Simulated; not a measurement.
What PBE and r²SCAN cost for MgPb2TeO6

The system is a crystal of composition MgPb2TeO6. A run at the r²SCAN level (10 atoms, 6×6×6 k mesh) took 10 s, on 2 threads of an Arm Neoverse V2.

Cell: 10 atoms, space group Fm-3m, edges of 5.646 Å, angles of 60°, 12.73 Å³ per atom. Single points with forces, stress and bands on a path, computed with an electronic-structure code. Settings: a 6×6×6 k mesh; no spin polarisation. Each run used 2 threads of an Arm Neoverse V2.

Method  Basis        Gap (eV)  Pressure (GPa)  Largest force (eV/Å)  Wall time
PBE     PAW, 420 eV  2.72      5.6             0.431                 4.8 s
r²SCAN  PAW, 500 eV  3.36      0.0             0.000                 10 s

No cost ratio is given, since the runs differ in settings.

The r²SCAN run was launched with:
    dft run input.yaml --threads 2 --pin off --max-ram 3686MiB --backend cpu --events-out ev --progress --plain --runs-dir out

Each time is the wall time of a single run on a host shared with other jobs, which makes it rough. The times of the program are those of a development build of December 2026. Gaps are read on the k mesh, which can miss the band edges. Results belong to these settings; their convergence is not shown here.
